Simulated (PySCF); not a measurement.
# NpO2Cl4 at 4 levels of theory: results, times and hardware

NpO2Cl4 has 7 atoms, and is taken here with a charge of −1 and with spin multiplicity 1. A run at the PBE0 level (187 basis functions) took 16 s in PySCF, on 4 threads of an Arm Neoverse V1, building on an earlier run.

Neighbour distances: Np–Cl 2.57 Å, Np–O 1.75 Å. Single points with forces, run with PySCF 2.14.0. Settings: Np Stuttgart RSC 1997 with ECP60, O def2-SVP, Cl def2-SVP (187 functions); density fitting; started from an earlier run. Each one ran with 4 threads of an Arm Neoverse V1.
- TPSS: 20 s; energy −2505.35582 hartree, HOMO–LUMO gap 1.27 eV
- HF: 12 s; energy −2499.81636 hartree, HOMO–LUMO gap 9.43 eV
- CAM-B3LYP: 25 s; energy −2505.28422 hartree, HOMO–LUMO gap 5.70 eV
- PBE0: 16 s; energy −2504.56264 hartree, HOMO–LUMO gap 3.39 eV

No ratio to TPSS is drawn for CAM-B3LYP or PBE0, because of a start from an earlier run.

The PBE0 run was launched with `OMP_NUM_THREADS=4 python run.py`.

Each time is the wall time of a single run on a shared host, where other jobs can slow it. Results belong to these settings; their convergence is not shown here.
